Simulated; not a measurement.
# What LDA and r²SCAN cost for Ru14B

The system is a supercell of composition Ru14B. A run at the r²SCAN level (15 atoms, 4×4×2 k mesh) took 24 s, on one NVIDIA H100 GPU and 2 threads of an AMD EPYC 7R13 (Zen 3). Every run below took under a minute.

Cell: 15 atoms, edges of 5.445, 5.445 and 8.574 Å, angles of 90°, 90° and 120°, 14.68 Å³ per atom. Single points with forces, computed with an electronic-structure code. Settings: a 4×4×2 k mesh; no spin polarisation. Each one ran with one NVIDIA H100 GPU and 2 threads of an AMD EPYC 7R13 (Zen 3).
- LDA (plane waves to 420 eV with PAW (an earlier set)): 14 s; no gap, largest force 0.257 eV/Å
- PBEsol (plane waves to 420 eV with PAW (an earlier set)): 12 s; no gap, largest force 0.160 eV/Å
- r²SCAN (plane waves to 500 eV with PAW (an earlier set)): 24 s; no gap, largest force 0.135 eV/Å

No ratio to LDA is drawn for r²SCAN, since the runs differ in settings.

Each time is the wall time of a single run on a shared host, where other jobs can slow it. Other jobs may have used the GPU too. The program was a development build of December 2026, and later builds may differ in speed. Results belong to these settings; their convergence is not shown here.
